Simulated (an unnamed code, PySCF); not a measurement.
# What CCSD(T) cost for C2H2BrN

C2H2BrN (SMILES N#CCBr) has 6 atoms, and is taken here as neutral and with spin multiplicity 1. A run at the CCSD(T)/def2-TZVPP level (169 basis functions) needed 61 s in the unnamed code, on 2 threads of an Arm Neoverse V1.

Neighbour distances: C–Br 1.94 Å, C–N 1.15 Å, C–C 1.44 Å, C–H 1.09 Å. Single points, run with the unnamed code. Each run used 2 threads of an Arm Neoverse V1.

| Method | Basis | Energy (hartree) | Correlation energy (hartree) | HOMO–LUMO gap (eV) | Dipole (D) | Wall time | Notes |
| --- | --- | --- | --- | --- | --- | --- | --- |
| LDA | def2-TZVPP (169 functions) | −2701.62838 | – | 4.84 | – | 1.2 s |  |
| revPBE-D4 | def2-TZVPP (169 functions) | −2706.10838 | – | 4.98 | – | 2.0 s |  |
| B97M-V | def2-TZVPP (169 functions) | −2705.87858 | – | 5.68 | – | 10 s |  |
| r²SCAN-D4 | def2-TZVPP (169 functions) | −2706.25631 | – | 5.44 | 3.31 | 4.8 s | also forces |
| HSE06-D4 | def2-TZVPP (169 functions) | −2705.89263 | – | 6.49 | – | 3.0 s |  |
| PBE0-D4 | def2-TZVPP (169 functions) | −2705.89539 | – | 7.28 | – | 2.8 s |  |
| r²SCANh-D4 | def2-TZVPP (169 functions) | −2706.24746 | – | 6.30 | – | 4.9 s |  |
| PBE-QIDH | def2-TZVPP (169 functions) | −2705.56204 | – | – | – | 4.8 s | 12 frozen orbitals |
| MP2 | def2-QZVPP (320 functions) | −2704.98462 | −1.13026 | – | – | 17 s | 12 frozen orbitals |
| RPA@PBE | def2-TZVPP (169 functions) | −2704.95139 | −1.19468 | – | – | 3.9 s | 12 frozen orbitals |
| CCSD(T) | def2-TZVPP (169 functions) | −2704.62820 | −0.82854 | – | – | 61 s | 12 frozen orbitals |

With matching settings and hardware, PBE-QIDH/def2-TZVPP took about 4.0 times as long as LDA/def2-TZVPP, RPA@PBE/def2-TZVPP about 3.2 times and CCSD(T)/def2-TZVPP about 51 times. No ratio to LDA/def2-TZVPP is drawn for r²SCAN-D4/def2-TZVPP or MP2/def2-QZVPP, since the runs differ in settings.

Neighbour distances: C–Br 1.94 Å, C–N 1.15 Å, C–C 1.44 Å, C–H 1.09 Å. Single points, run with PySCF 2.14.0. Settings: def2-SVPD (117 functions). Hardware for each run: 1 thread of an Intel Xeon Platinum 8488C (Sapphire Rapids).

| Method | Energy (hartree) | Correlation energy (hartree) | HOMO–LUMO gap (eV) | Dipole (D) | Notes |
| --- | --- | --- | --- | --- | --- |
| PBE | −2705.34739 | – | 4.87 | 3.20 |  |
| r²SCAN | −2705.80456 | – | 5.38 | 3.30 |  |
| B3LYP | −2705.92298 | – | 6.66 | 3.28 |  |
| B2PLYP | −2705.37050 | – | – | – | 12 frozen orbitals |
| CCSD(T) | −2704.05043 | −0.71263 | – | – | 12 frozen orbitals |

The CCSD(T)/def2-TZVPP run was launched with `dft run in.yaml --threads 2 --pin off --events-out ev --progress --plain --max-ram 4352MiB`.

Each time is the wall time of a single run on a host shared with other jobs, which makes it rough. The unnamed code was a development build of December 2026, and later builds may differ in speed. Unless noted, its times include a search for a lower state from other starts. The results hold for the settings shown, and need not be converged.
